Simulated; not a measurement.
# How long does r²SCAN take for C4H8BClO2?

C4H8BClO2 (SMILES ClCCC1COBO1) has 16 atoms, and is taken here as neutral and with spin multiplicity 1. A run at the r²SCAN-D4/def2-SVP level (156 basis functions) took 2.1 s, on 4 threads of an Intel Xeon Platinum 8375C (Ice Lake).

Neighbour distances include: C–Cl 1.78 Å, C–O 1.41 to 1.42 Å, B–O 1.36 Å, C–C 1.52 to 1.55 Å. Single points, run with an electronic-structure code. Hardware for each run: 4 threads of an Intel Xeon Platinum 8375C (Ice Lake).

| Method | Basis | Energy (hartree) | Wall time | Notes |
| --- | --- | --- | --- | --- |
| r²SCAN-D4 | def2-SVP (156 functions) | −792.21948 | 2.1 s | no search from other starts |
| HF | STO-3G (52 functions) | −781.07168 | 0.34 s |  |

No cost ratio is given, since the runs differ in settings.

The r²SCAN-D4/def2-SVP run was launched with `dft run input.yaml --threads 4 --pin off --max-ram 7830MiB --events-out events.jsonl --progress --plain --runs-dir runs`.

Each time is the wall time of a single run on a shared host, where other jobs can slow it. The program was a development build of December 2026, and later builds may differ in speed. Unless noted, its times include a search for a lower state from other starts. The results hold for the settings shown, and need not be converged.
